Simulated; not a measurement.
# What r²SCAN and CCSD(T) cost for C3H5BrN2Si

C3H5BrN2Si (SMILES [SiH3]n1cncc1Br) has 12 atoms, and is taken here as neutral and with spin multiplicity 1. A run at the CCSD(T)/def2-SVP level (145 basis functions) took 4.1 min, on 2 threads of an AMD EPYC (Zen 3). Every run below took under five minutes.

Neighbour distances include: C–Br 1.87 Å, Si–N 1.79 Å, C–N 1.31 to 1.39 Å, C–C 1.38 Å. Single points, computed with an electronic-structure code. Hardware for each run: 2 threads of an AMD EPYC (Zen 3).

| Method | Basis | Energy (hartree) | Correlation energy (hartree) | Wall time | Notes |
| --- | --- | --- | --- | --- | --- |
| MP2 | def2-TZVPP (315 functions) | −3088.13087 | −1.27607 | 98 s | 19 frozen orbitals |
| CCSD(T) | def2-SVP (145 functions) | −3087.30478 | −1.12292 | 4.1 min | 19 frozen orbitals |

No cost ratio is given, since the runs differ in settings.

Another geometry was used too. Neighbour distances include: C–Br 1.87 Å, Si–N 1.76 Å, C–N 1.30 to 1.37 Å, C–C 1.36 Å. Single point, computed with an electronic-structure code. Settings: def2-SVP (145 functions); no search from other starts. r²SCAN-D4 took 15 s on 2 threads of an AMD EPYC (Zen 3). Result: energy −3089.75062 hartree, HOMO–LUMO gap 5.12 eV.

The CCSD(T)/def2-SVP run was launched with `dft run input.yaml --threads 2 --pin off --max-ram 5220MiB --events-out events.jsonl --progress --plain --runs-dir runs`.

Times are wall-clock times, each measured once on a host shared with other jobs, which makes it rough. The program was a development build of December 2026, and later builds may differ in speed. Unless noted, its times include a search for a lower state from other starts. Results belong to these settings; their convergence is not shown here.
